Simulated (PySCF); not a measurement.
# CeH2S2: results and run times by method

CeH2S2 has 5 atoms, and is taken here as neutral and with spin multiplicity 1. A run at the TPSSh level (77 basis functions) finished in 3.2 s in PySCF, on 2 threads of an Arm Neoverse V2, building on an earlier run.

Neighbour distances: Ce–S 2.81 Å, S–H 1.36 Å. Single points with forces, computed with PySCF 2.14.0. Settings: Ce lcecp-0-SVP with ECP48, S def2-SVP, H def2-SVP (77 functions); density fitting; 2 f electrons in the core, outside the multiplicity; started from an earlier run. Hardware for each run: 2 threads of an Arm Neoverse V2.

| Method | Energy (hartree) | HOMO–LUMO gap (eV) | Dipole (D) | Wall time |
| --- | --- | --- | --- | --- |
| BP86 | −824.23410 | 2.71 | 8.21 | 2.6 s |
| TPSSh | −824.13744 | 3.34 | 8.71 | 3.2 s |

No ratio is drawn from the two times, because of a start from an earlier run.

The TPSSh run was launched with `OMP_NUM_THREADS=2 python run.py`.

Times are wall-clock times, each measured once on a shared host, where other jobs can slow it. Results belong to these settings; their convergence is not shown here.
